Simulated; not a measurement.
# The cost of calculations on Li6N2

Li6N2 has 8 atoms, and is taken here with a charge of −1 and with spin multiplicity 2. A run at the PBE-QIDH/def2-TZVPD level (176 basis functions) needed 25 s, on 4 threads of an Arm Neoverse V1, building on an earlier run. Every run below took under a minute.

Neighbour distances: N–N 1.17 Å, Li–N 1.91 to 2.10 Å, Li–Li 2.77 to 3.15 Å. Single points, run with an electronic-structure code. Settings: def2-TZVPD (176 functions); unrestricted; no search from other starts; started from an earlier run. Each run used 4 threads of an Arm Neoverse V1.
- PBE-D4 (also forces): 14 s; energy −154.45773 hartree
- B97M-V: 39 s; energy −154.83026 hartree
- r²SCAN-D4: 17 s; energy −154.60289 hartree
- PBE0-D4: 14 s; energy −154.45498 hartree
- PBE-QIDH (2 frozen orbitals): 25 s; energy −154.43374 hartree

No ratio to PBE-D4 is drawn for the higher levels, since the runs differ in settings. The highest filled level lies above zero in at least one run, where the extra charge is then held only by the finite basis. ⟨S²⟩ of the unrestricted determinant reaches 2.02, against 0.75 for a pure spin state.

The PBE-QIDH run was launched with `dft run in.yaml --threads 4 --pin off --events-out ev --progress --plain --max-ram 3916MiB`.

Times are wall-clock times, each measured once on a shared host, where other jobs can slow it. The program was a development build of December 2026, and later builds may differ in speed. The results hold for the settings shown, and need not be converged.
